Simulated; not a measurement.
# AlSiH3F2: results and run times by method

AlSiH3F2 (SMILES [F][AlH-]([F])[SiH2+]) has 7 atoms, and is taken here as neutral and with spin multiplicity 1. A run at the r²SCAN-D4/def2-SVP level (79 basis functions) finished in 2.2 s, on 1 thread of an AMD EPYC 7R43 (Zen 3).

Neighbour distances: Al–Si 2.50 Å, Al–F 1.66 to 1.67 Å, Si–H 1.48 to 1.49 Å, Al–H 1.53 Å. Single points, run with an electronic-structure code. Each run used 1 thread of an AMD EPYC 7R43 (Zen 3).

| Method | Basis | Energy (hartree) | HOMO–LUMO gap (eV) | Wall time | Notes |
| --- | --- | --- | --- | --- | --- |
| r²SCAN-D4 | def2-SVP (79 functions) | −733.01251 | 1.98 | 2.2 s | no search from other starts |
| HF | STO-3G (31 functions) | −722.43369 | – | 0.22 s |  |

No ratio is drawn from the two times, since the runs differ in settings.

The r²SCAN-D4/def2-SVP run was launched with `dft run input.yaml --threads 1 --pin off --max-ram 2610MiB --events-out events.jsonl --progress --plain --runs-dir runs`.

Each time is the wall time of a single run on a host shared with other jobs, which makes it rough. The times of the program are those of a development build of December 2026. Unless noted, its times include a search for a lower state from other starts. Results belong to these settings; their convergence is not shown here.
